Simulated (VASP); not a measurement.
Al2SiF2 at 2 levels of theory: results, times and hardware

The system is a periodic cell of composition Al2SiF2. A run at the r²SCAN level (10 atoms, 8×6×6 k mesh) finished in 44 min in VASP, with 1 MPI rank on an AMD EPYC (Zen 5).

Cell: 10 atoms, edges of 5.012, 4.979 and 6.942 Å, angles of 90°, 111.3° and 90°, 16.14 Å³ per atom. Single points with forces and stress, computed with VASP 6.6.1. Settings: an 8×6×6 k mesh; no spin polarisation. Each run used 1 MPI rank on an AMD EPYC (Zen 5).

Method  Basis                    Gap (eV)  Pressure (GPa)  Largest force (eV/Å)  Wall time
PBE     PAW (Al, F, Si), 600 eV  none      −0.2            0.010                 9.1 min
r²SCAN  PAW (Al, F, Si), 660 eV  none      −3.1            0.291                 44 min

No ratio is drawn from the two times, since the runs differ in settings. The time of r²SCAN includes a first step with PBE, which took 9.6 min.

Each step of the r²SCAN run was launched with:
    mpirun -np 1 vasp_std > vasp.out

Times are wall-clock times, each measured once on a shared host, where other jobs can slow it. The results hold for the settings shown, and need not be converged.
